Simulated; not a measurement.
# How long does CCSD(T) take for C4H9BF2Si?

C4H9BF2Si (SMILES CC1CC(B(F)F)[SiH2]1) has 17 atoms, and is taken here as neutral and with spin multiplicity 1. A run at the CCSD(T)/def2-SVP level (161 basis functions) needed 59 s, on 4 threads of an Arm Neoverse V1.

Neighbour distances include: Si–C 1.90 to 1.92 Å, B–F 1.33 Å, C–C 1.51 to 1.55 Å, B–C 1.54 Å. Single points, computed with an electronic-structure code. Each one ran with 4 threads of an Arm Neoverse V1.
- MP2 (def2-TZVPP, 385 functions; 12 frozen orbitals): 13 s; energy −670.89058 hartree, correlation energy −1.39386 hartree
- CCSD(T) (def2-SVP, 161 functions; 12 frozen orbitals): 59 s; energy −670.15342 hartree, correlation energy −1.20623 hartree

No ratio is drawn from the two times, since the runs differ in settings.

Another geometry was used too. Neighbour distances include: Si–C 1.92 to 1.94 Å, B–F 1.33 Å, C–C 1.52 to 1.55 Å, B–C 1.54 Å. Single point, run with an electronic-structure code. Settings: def2-SVP (161 functions); no search from other starts. r²SCAN-D4 took 2.5 s on 4 threads of an Arm Neoverse V1. Result: energy −671.38538 hartree.

The CCSD(T)/def2-SVP run was launched with `dft run input.yaml --threads 4 --pin off --max-ram 7830MiB --events-out events.jsonl --progress --plain --runs-dir runs`.

Each time is the wall time of a single run on a host shared with other jobs, which makes it rough. The program was a development build of December 2026, and later builds may differ in speed. Unless noted, its times include a search for a lower state from other starts. The results hold for the settings shown, and need not be converged.
